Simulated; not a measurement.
# BaCaI4: results and run times by method

The system is a crystal of composition BaCaI4. A relaxation of cell and atoms at the r²SCAN+rVV10 level (12 atoms, 4×4×4 k mesh) took 5.3 min, on 4 threads of an Arm Neoverse V2. Every run below took under ten minutes.

Starting cell: 12 atoms, space group P2/c, edges of 7.839, 8.129 and 8.129 Å, angles of 90°, 101.6° and 90°, 42.28 Å³ per atom. Relaxation of cell and atoms, computed with an electronic-structure code. Settings: plane waves to 500 eV with PAW; a 4×4×4 k mesh; no spin polarisation. r²SCAN+rVV10 took 5.3 min on 4 threads of an Arm Neoverse V2. Result: relaxed volume 43.36 Å³/atom, gap 4.14 eV.

Starting cell: 12 atoms, space group P2/c, edges of 7.962, 8.346 and 8.315 Å, angles of 90°, 101.3° and 90°, 45.16 Å³ per atom. Relaxation of cell and atoms, run with an electronic-structure code. Settings: plane waves to 420 eV with PAW; a 4×4×4 k mesh; no spin polarisation. PBEsol took 2.2 min on 4 threads of an Arm Neoverse V2. Result: relaxed volume 42.28 Å³/atom, gap 3.69 eV.

The r²SCAN+rVV10 run was launched with `dft run input.yaml --threads 4 --pin off --max-ram 4608MiB --backend cpu --events-out ev --progress --plain --runs-dir out`.

Times are wall-clock times, each measured once on a shared host, where other jobs can slow it. The program was a development build of December 2026, and later builds may differ in speed. Gaps are read on the k mesh, which can miss the band edges. Results belong to these settings; their convergence is not shown here.
